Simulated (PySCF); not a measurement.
# C6H10FN at 2 levels of theory: results, times and hardware

C6H10FN (SMILES CNCC1C2C(F)C12) has 18 atoms, and is taken here as neutral and with spin multiplicity 1. A TDDFT calculation at the PBE0/def2-SVPD level (243 basis functions) finished in 35 s in PySCF, on 1 thread of an AMD EPYC 7B13 (Zen 3). Every run below took under a minute.

Neighbour distances include: C–F 1.37 Å, C–N 1.45 Å, C–C 1.48 to 1.51 Å, N–H 1.02 Å. TDDFT calculations with polarisability, run with PySCF 2.14.0 (with in-house routines). Settings: density fitting. Hardware for each run: 1 thread of an AMD EPYC 7B13 (Zen 3).
- HCTH407 (cc-pVDZ, 162 functions; 3 singlets and 2 triplets; Tamm–Dancoff): 29 s; lowest singlet excitation 5.86 eV, HOMO–LUMO gap 5.74 eV
- PBE0 (def2-SVPD, 243 functions; 6 singlets and 2 triplets): 35 s; lowest singlet excitation 5.97 eV, HOMO–LUMO gap 7.32 eV

No ratio is drawn from the two times, since the runs differ in settings.

Times are wall-clock times, each measured once on a shared host, where other jobs can slow it. The results hold for the settings shown, and need not be converged.
